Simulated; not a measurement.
# Timings for SiAsPH6: r²SCAN and PBE0

SiAsPH6 (SMILES P[SiH2][AsH2]) has 9 atoms, and is taken here as neutral and with spin multiplicity 3, which need not be its ground state. A run at the PBE0/def2-TZVPD level (194 basis functions) finished in 59 s, on 2 threads of an AMD EPYC 7571.

Neighbour distances include: Si–As 2.37 Å, Si–P 2.27 Å, As–H 1.53 Å, P–H 1.43 Å. Single point, run with an electronic-structure code. Settings: def2-TZVPD (194 functions); unrestricted. PBE0 took 59 s on 2 threads of an AMD EPYC 7571. Result: energy −2869.63653 hartree.

Another geometry was used too. Neighbour distances include: Si–As 2.35 Å, Si–P 2.25 Å, As–H 1.50 Å, P–H 1.38 to 1.39 Å. Single point, computed with an electronic-structure code. Settings: def2-SVP (98 functions); unrestricted; no search from other starts. r²SCAN-D4 took 7.2 s on 2 threads of an AMD EPYC 7571. Result: energy −2869.61748 hartree.

The PBE0/def2-TZVPD run was launched with `dft run input.yaml --threads 2 --pin off --max-ram 4350MiB --events-out events.jsonl --progress --plain --runs-dir runs`.

Each time is the wall time of a single run on a host shared with other jobs, which makes it rough. The times of the program are those of a development build of December 2026. Unless noted, its times include a search for a lower state from other starts. The results hold for the settings shown, and need not be converged.
